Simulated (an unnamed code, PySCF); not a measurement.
# C3H5NO: results and run times by method

C3H5NO (SMILES NC=CC=O) has 10 atoms, and is taken here as neutral and with spin multiplicity 1. A run at the CCSD(T)/def2-TZVPP level (225 basis functions) took 2.5 min in the unnamed code, on 2 threads of an Arm Neoverse V2.

Neighbour distances include: C–O 1.21 Å, C–N 1.35 Å, C–C 1.35 to 1.44 Å, N–H 1.00 Å. Single points, run with the unnamed code. Hardware for each run: 2 threads of an Arm Neoverse V2.

| Method | Basis | Energy (hartree) | Correlation energy (hartree) | HOMO–LUMO gap (eV) | Dipole (D) | Wall time | Notes |
| --- | --- | --- | --- | --- | --- | --- | --- |
| LDA | def2-TZVPP (225 functions) | −245.32137 | – | 3.34 | – | 1.4 s |  |
| BLYP-D4 | def2-TZVPP (225 functions) | −247.32735 | – | 3.50 | – | 2.4 s |  |
| B97M-V | def2-TZVPP (225 functions) | −247.35686 | – | 4.21 | – | 11 s |  |
| r²SCAN-D4 | def2-TZVPP (225 functions) | −247.25003 | – | 3.92 | 6.60 | 5.5 s | also forces |
| HSE06-D4 | def2-TZVPP (225 functions) | −247.09121 | – | 5.19 | – | 3.1 s |  |
| LC-ωPBE | def2-TZVPP (225 functions) | −247.21789 | – | 10.68 | – | 2.7 s |  |
| PBE0-D4 | def2-TZVPP (225 functions) | −247.10420 | – | 5.95 | – | 2.9 s |  |
| PBE-QIDH | def2-TZVPP (225 functions) | −247.05576 | – | – | – | 6.5 s | 5 frozen orbitals |
| MP2 | def2-QZVPP (435 functions) | −246.89776 | −0.97947 | – | – | 24 s | 5 frozen orbitals |
| RPA@PBE | def2-TZVPP (225 functions) | −247.30114 | −1.45113 | – | – | 6.5 s | 5 frozen orbitals |
| CCSD(T) | def2-TZVPP (225 functions) | −246.88664 | −0.97983 | – | – | 2.5 min | 5 frozen orbitals |

On like hardware and at like settings, PBE-QIDH/def2-TZVPP took about 4.8 times as long as LDA/def2-TZVPP, RPA@PBE/def2-TZVPP about 4.8 times and CCSD(T)/def2-TZVPP about 110 times. No ratio to LDA/def2-TZVPP is drawn for r²SCAN-D4/def2-TZVPP or MP2/def2-QZVPP, since the runs differ in settings.

Another geometry was used too. Neighbour distances include: C–O 1.23 Å, C–N 1.33 Å, C–C 1.37 to 1.44 Å, N–H 1.01 to 1.03 Å. NMR calculations, run with PySCF 2.14.0 (with in-house routines). Settings: density fitting. Hardware for each run: 1 thread of an Arm Neoverse V1.

| Method | Basis | Mean C shielding (ppm) | Mean H shielding (ppm) | HOMO–LUMO gap (eV) |
| --- | --- | --- | --- | --- |
| PBE | pcSseg-1 (110 functions) | 34.7 | 24.05 | 3.45 |
| PBE0 | IGLO-III (225 functions) | 31.7 | 23.94 | 5.39 |

The CCSD(T)/def2-TZVPP run was launched with `dft run in.yaml --threads 2 --pin off --events-out ev --progress --plain --max-ram 4352MiB`.

Each time is the wall time of a single run on a shared host, where other jobs can slow it. The times of the unnamed code are those of a development build of December 2026. Unless noted, its times include a search for a lower state from other starts. Results belong to these settings; their convergence is not shown here.
